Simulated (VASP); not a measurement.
# The cost of calculations on W4Pt3Se14

The system is an interface cell of composition W4Pt3Se14. A run at the r²SCAN+rVV10 level (21 atoms, 6×6×1 k mesh) finished in 3.3 h in VASP, with 1 MPI rank on an Intel Xeon.

Cell: 21 atoms, edges of 6.489, 6.489 and 24.180 Å, angles of 90°, 90° and 120°. Single points with forces and stress, run with VASP 6.6.1. Settings: a 6×6×1 k mesh; no spin polarisation.

| Method | Basis | Gap (eV) | Largest force (eV/Å) | Wall time | Hardware | Notes |
| --- | --- | --- | --- | --- | --- | --- |
| PBEsol | PAW (Pt, Se, W_sv), 400 eV | 0.88 | 0.254 | 41 min | 1 MPI rank, AMD EPYC (Zen 5) |  |
| r²SCAN+rVV10 | PAW (Pt, Se, W_sv), 440 eV | 0.98 | 0.089 | 3.3 h | 1 MPI rank, Intel Xeon | also fields on a grid |

No cost ratio is given, since the runs differ in hardware and settings. The time of r²SCAN+rVV10 includes a first step with PBE, which took 83 min.

Each step of the r²SCAN+rVV10 run was launched with `mpirun -np 1 vasp_std > vasp.out`.

Each time is the wall time of a single run on a shared host, where other jobs can slow it. Gaps lie between the cell's highest filled and lowest empty level on the k mesh. Results belong to these settings; their convergence is not shown here.
